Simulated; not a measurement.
# What LDA and CCSD(T) cost for NbH3SO3

NbH3SO3 (SMILES [OH][Nb]([OH])([OH])=[S]) has 8 atoms, and is taken here as neutral and with spin multiplicity 1. A run at the CCSD(T)/def2-TZVPP level (233 basis functions) needed 53 s, on 4 threads of an Intel Xeon 6975P-C (Granite Rapids). Every run below took under a minute.

Neighbour distances: Nb–S 2.15 Å, Nb–O 1.89 Å, O–H 0.96 Å. Single points, computed with an electronic-structure code. Settings: core potential. Hardware for each run: 4 threads of an Intel Xeon 6975P-C (Granite Rapids).

| Method | Basis | Energy (hartree) | Correlation energy (hartree) | HOMO–LUMO gap (eV) | Dipole (D) | Wall time | Notes |
| --- | --- | --- | --- | --- | --- | --- | --- |
| LDA | def2-TZVPP (233 functions) | −679.93093 | – | 4.20 | – | 0.80 s |  |
| BLYP-D4 | def2-TZVPP (233 functions) | −682.97772 | – | 4.15 | – | 1.2 s |  |
| B97M-V | def2-TZVPP (233 functions) | −682.84595 | – | 4.66 | – | 4.0 s |  |
| r²SCAN-D4 | def2-TZVPP (233 functions) | −682.91390 | – | 4.57 | 0.22 | 2.6 s | also forces |
| BHLYP-D4 | def2-TZVPP (233 functions) | −682.77719 | – | 8.08 | – | 1.8 s |  |
| HSE06-D4 | def2-TZVPP (233 functions) | −682.59879 | – | 5.37 | – | 1.8 s |  |
| PBE0-D4 | def2-TZVPP (233 functions) | −682.61688 | – | 6.15 | – | 1.7 s |  |
| PBE-QIDH | def2-TZVPP (233 functions) | −682.43651 | – | – | – | 3.2 s | 8 frozen orbitals |
| MP2 | def2-QZVPP (412 functions) | −682.08360 | −1.49345 | – | – | 9.5 s | 8 frozen orbitals |
| RPA@PBE | def2-TZVPP (233 functions) | −682.51250 | −2.03604 | – | – | 3.3 s | 8 frozen orbitals |
| CCSD(T) | def2-TZVPP (233 functions) | −681.98780 | −1.42341 | – | – | 53 s | 8 frozen orbitals |

With matching settings and hardware, PBE-QIDH/def2-TZVPP took about 2.7 times as long as BLYP-D4/def2-TZVPP, RPA@PBE/def2-TZVPP about 2.7 times and CCSD(T)/def2-TZVPP about 44 times. No ratio to BLYP-D4/def2-TZVPP is drawn for r²SCAN-D4/def2-TZVPP or MP2/def2-QZVPP, since the runs differ in settings.

The CCSD(T)/def2-TZVPP run was launched with `dft run in.yaml --threads 4 --pin off --events-out ev --progress --plain --max-ram 10444MiB`.

Each time is the wall time of a single run on a shared host, where other jobs can slow it. The times of the program are those of a development build of December 2026. Unless noted, its times include a search for a lower state from other starts. The results hold for the settings shown, and need not be converged.
